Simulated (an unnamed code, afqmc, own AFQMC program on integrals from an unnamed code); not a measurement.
# What PBE and CCSDT(Q) cost for CuH

CuH has 2 atoms, and is taken here as neutral and with spin multiplicity 1. A run at the CCSDT(Q)/def2-TZVPP level (78 basis functions) needed 2.8 min in the unnamed code, on 1 thread of an Intel Xeon at 2.5 GHz.

Neighbour distances: Cu–H 1.49 Å. Single points, run with the unnamed code.

| Method | Basis | Energy (hartree) | Correlation energy (hartree) | HOMO–LUMO gap (eV) | Wall time | Hardware | Notes |
| --- | --- | --- | --- | --- | --- | --- | --- |
| PBE | def2-TZVPP (78 functions) | −1640.84657 | – | 2.63 | 1.3 s | 1 thread, Intel Xeon at 2.5 GHz |  |
| B97M-V | def2-TZVPP (78 functions) | −1640.74946 | – | – | 3.9 s | 1 thread, Intel Xeon at 2.5 GHz |  |
| r²SCAN | def2-TZVPP (78 functions) | −1641.07124 | – | – | 2.5 s | 1 thread, Intel Xeon at 2.5 GHz |  |
| HF | def2-TZVPP (78 functions) | −1639.47308 | – | – | 8.0 s | 1 thread, Intel Xeon at 2.5 GHz | unrestricted |
| B3LYP | def2-TZVPP (78 functions) | −1641.14400 | – | – | 1.7 s | 1 thread, Intel Xeon at 2.5 GHz |  |
| PBE0 | def2-TZVPP (78 functions) | −1640.83981 | – | 4.79 | 1.8 s | 1 thread, Intel Xeon at 2.5 GHz |  |
| ωB97M-V | def2-TZVPP (78 functions) | −1640.99140 | – | 8.72 | 5.5 s | 1 thread, Intel Xeon at 2.5 GHz |  |
| B2PLYP | def2-TZVPP (78 functions) | −1640.80808 | – | – | 3.2 s | 1 thread, Intel Xeon at 2.5 GHz | 9 frozen orbitals |
| RPA@PBE | def2-TZVPP (78 functions) | −1640.09693 | −0.66798 | – | 3.2 s | 1 thread, Intel Xeon at 2.5 GHz | 9 frozen orbitals |
| CCSD(T) | def2-TZVPP (78 functions) | −1639.95747 | −0.48438 | – | 4.1 s | 1 thread, Intel Xeon at 2.5 GHz | 9 frozen orbitals |
| CCSD(T) | def2-QZVPP (130 functions) | −1640.02877 | −0.51482 | – | 2.8 s | 1 × NVIDIA H100 + 2 threads, AMD EPYC 7R13 (Zen 3) | 9 frozen orbitals |
| CCSDT(Q) | def2-TZVPP (78 functions) | −1639.95636 | −0.48327 | – | 2.8 min | 1 thread, Intel Xeon at 2.5 GHz | 9 frozen orbitals |

With matching settings and hardware, RPA@PBE/def2-TZVPP took about 2.5 times as long as PBE/def2-TZVPP, CCSD(T)/def2-TZVPP about 3.2 times and CCSDT(Q)/def2-TZVPP about 130 times. No ratio to PBE/def2-TZVPP is drawn for CCSD(T)/def2-QZVPP, since the runs differ in hardware and settings. CCSDT(Q)/def2-TZVPP lies 1.11 millihartree above CCSD(T)/def2-TZVPP.

The geometry is the same as above. Single point, run with afqmc (an in-house AFQMC program). Settings: def2-TZVP (51 functions); 12 correlated electrons; integrals made beforehand; AFQMC/HF (phaseless, with the HF trial state; statistical error 3.36 millihartree). Result: energy −1639.88780 hartree.

The CCSDT(Q)/def2-TZVPP run was launched with `dft run in.yaml --threads 1 --pin off --events-out ev --progress --plain --max-ram 2393MiB`.

Each time is the wall time of a single run on a shared host, where other jobs can slow it. Other jobs may have used the GPU too. The unnamed code was a development build of December 2026, and later builds may differ in speed. Unless noted, its times include a search for a lower state from other starts. The results hold for the settings shown, and need not be converged.
